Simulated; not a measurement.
# The cost of calculations on BSiH3F2

BSiH3F2 has 7 atoms, and is taken here with a charge of +1 and with spin multiplicity 2. A run at the CCSD(T)/def2-TZVPP level (177 basis functions) needed 3.0 min, on 4 threads of an Arm Neoverse N1. Every run below took under five minutes.

Neighbour distances: B–Si 2.03 Å, B–F 1.32 Å, Si–H 1.48 to 1.49 Å. Single points, run with an electronic-structure code. Settings: unrestricted. Hardware for each run: 4 threads of an Arm Neoverse N1.

| Method | Basis | Energy (hartree) | Correlation energy (hartree) | Wall time | Notes |
| --- | --- | --- | --- | --- | --- |
| PBE-D4 | def2-TZVPP (177 functions) | −515.24972 | – | 6.5 s |  |
| r²SCAN-D4 | def2-TZVPP (177 functions) | −515.50183 | – | 13 s |  |
| B3LYP-D4 | def2-TZVPP (177 functions) | −515.65643 | – | 7.5 s |  |
| PBE0-D4 | def2-TZVPP (177 functions) | −515.27309 | – | 6.5 s |  |
| ωB97M-V | def2-TZVPP (177 functions) | −515.52871 | – | 23 s |  |
| B2PLYP | def2-TZVPP (177 functions) | −515.36895 | – | 13 s | 8 frozen orbitals |
| MP2 | def2-QZVPP (331 functions) | −514.83084 | −0.75661 | 61 s | 8 frozen orbitals |
| CCSD(T) | def2-TZVPP (177 functions) | −514.80149 | −0.74706 | 3.0 min | 8 frozen orbitals |

No ratio to PBE-D4/def2-TZVPP is drawn for the higher levels, because of different settings or searches for a lower state.

The CCSD(T)/def2-TZVPP run was launched with `dft run in.yaml --threads 4 --pin off --events-out ev --progress --plain --max-ram 10444MiB`.

Each time is the wall time of a single run on a host shared with other jobs, which makes it rough. The times of the program are those of a development build of December 2026. Unless noted, its times include a search for a lower state from other starts. The results hold for the settings shown, and need not be converged.
